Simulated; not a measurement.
# How long does CCSDT(Q) take for ZnS?

ZnS has 2 atoms, and is taken here as neutral and with spin multiplicity 1. A run at the CCSDT(Q)/def2-TZVPP level (106 basis functions) needed 35 s, on one NVIDIA H100 GPU and 2 threads of an AMD EPYC 7R13 (Zen 3). Every run below took under a minute.

Neighbour distances: Zn–S 2.06 Å. Single points, computed with an electronic-structure code.

| Method | Basis | Energy (hartree) | Correlation energy (hartree) | Wall time | Hardware | Notes |
| --- | --- | --- | --- | --- | --- | --- |
| PBE | def2-TZVPP (106 functions) | −2177.12918 | – | 16 s | 1 thread, AMD EPYC 7R13 (Zen 3) | unrestricted |
| r²SCAN | def2-TZVPP (106 functions) | −2177.51719 | – | 33 s | 1 thread, AMD EPYC 7R13 (Zen 3) | unrestricted |
| HF | def2-TZVPP (106 functions) | −2175.32254 | – | 23 s | 1 thread, AMD EPYC 7R13 (Zen 3) | unrestricted |
| B3LYP | def2-TZVPP (106 functions) | −2177.63050 | – | 18 s | 1 thread, AMD EPYC 7R13 (Zen 3) | unrestricted |
| PBE0 | def2-TZVPP (106 functions) | −2177.17143 | – | 14 s | 1 thread, AMD EPYC 7R13 (Zen 3) | unrestricted |
| ωB97M-V | def2-TZVPP (106 functions) | −2177.44015 | – | 26 s | 1 thread, AMD EPYC 7R13 (Zen 3) | unrestricted |
| B2PLYP | def2-TZVPP (106 functions) | −2177.15718 | – | 26 s | 1 thread, AMD EPYC 7R13 (Zen 3) | 14 frozen orbitals; unrestricted |
| RPA@PBE | def2-TZVPP (106 functions) | −2176.16041 | −0.90769 | 23 s | 1 thread, AMD EPYC 7R13 (Zen 3) | 14 frozen orbitals; unrestricted |
| CCSD(T) | def2-TZVPP (106 functions) | −2175.96385 | −0.66302 | 6.5 s | 1 thread, AMD EPYC 7R13 (Zen 3) | 14 frozen orbitals |
| CCSD(T) | def2-QZVPP (170 functions) | −2176.06797 | −0.71367 | 13 s | 1 × NVIDIA H100 + 2 threads, AMD EPYC 7R13 (Zen 3) | 14 frozen orbitals |
| CCSDT(Q) | def2-TZVPP (106 functions) | −2175.96485 | −0.66402 | 35 s | 1 × NVIDIA H100 + 2 threads, AMD EPYC 7R13 (Zen 3) | 14 frozen orbitals |
| CCSDTQ | def2-SVP (49 functions) | −2175.33789 | −0.42927 | 47 s | 1 × NVIDIA H100 + 2 threads, AMD EPYC 7R13 (Zen 3) | 14 frozen orbitals |

No ratio to PBE/def2-TZVPP is drawn for the higher levels, because of different hardware or settings or searches for a lower state. ⟨S²⟩ of the unrestricted determinant reaches 1.02, against 0.00 for a pure spin state. CCSDT(Q)/def2-TZVPP lies 1.00 millihartree below CCSD(T)/def2-TZVPP.

The CCSDT(Q)/def2-TZVPP run was launched with `dft run in.yaml --threads 2 --pin off --events-out ev --progress --plain --max-ram 24576MiB --backend cuda --devices 0, --max-vram 18GiB`.

Each time is the wall time of a single run on a shared host, where other jobs can slow it. Other jobs may have used the GPU too. The times of the program are those of a development build of December 2026. Unless noted, its times include a search for a lower state from other starts. Results belong to these settings; their convergence is not shown here.
